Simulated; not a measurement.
# NaI2 at 11 levels of theory: results, times and hardware

NaI2 has 3 atoms, and is taken here as neutral and with spin multiplicity 4, which need not be its ground state. A run at the CCSD(T)/def2-TZVPP level (132 basis functions) needed 44 s, on 4 threads of an Arm Neoverse V1, building on an earlier run. Every run below took under a minute.

Neighbour distances: I–I 3.07 Å. No bond of normal length joins Na and I2, which come within 4.11 Å. Single points, computed with an electronic-structure code. Settings: unrestricted; no search from other starts. Each one ran with 4 threads of an Arm Neoverse V1.

| Method | Basis | Energy (hartree) | Correlation energy (hartree) | Wall time | Notes |
| --- | --- | --- | --- | --- | --- |
| PBE-D4 | def2-TZVP (132 functions) | −757.53773 | – | 3.6 s | core potential; started from an earlier run |
| B97M-V | def2-TZVP (132 functions) | −757.59669 | – | 22 s | core potential; started from an earlier run |
| r²SCAN-D4 | def2-TZVP (132 functions) | −757.86866 | – | 9.5 s | core potential; started from an earlier run |
| HF | STO-3G (63 functions) | −13861.00851 | – | 2.8 s |  |
| HSE06-D4 | def2-TZVP (132 functions) | −757.58534 | – | 6.0 s | core potential; started from an earlier run |
| PBE0-D4 | def2-TZVP (132 functions) | −757.59281 | – | 6.0 s | core potential; started from an earlier run |
| ωB97M-V | def2-TZVP (132 functions) | −757.59635 | – | 50 s | core potential; started from an earlier run |
| PBE-QIDH | def2-TZVP (132 functions) | −757.22925 | – | 9.0 s | 9 frozen orbitals; core potential; started from an earlier run |
| MP2 | def2-TZVP (132 functions) | −756.27467 | −1.12257 | 2.8 s | 9 frozen orbitals; core potential; started from an earlier run |
| RPA@PBE | def2-TZVP (132 functions) | −756.60225 | −1.49337 | 4.9 s | 9 frozen orbitals; core potential; started from an earlier run |
| CCSD(T) | def2-TZVPP (132 functions) | −756.25638 | −1.10427 | 44 s | 9 frozen orbitals; core potential; started from an earlier run |

No ratio to PBE-D4/def2-TZVP is drawn for the higher levels, because of different settings or a start from an earlier run.

The CCSD(T)/def2-TZVPP run was launched with `dft run in.yaml --threads 4 --pin off --events-out ev --progress --plain --max-ram 3916MiB`.

Each time is the wall time of a single run on a host shared with other jobs, which makes it rough. The times of the program are those of a development build of December 2026. The results hold for the settings shown, and need not be converged.
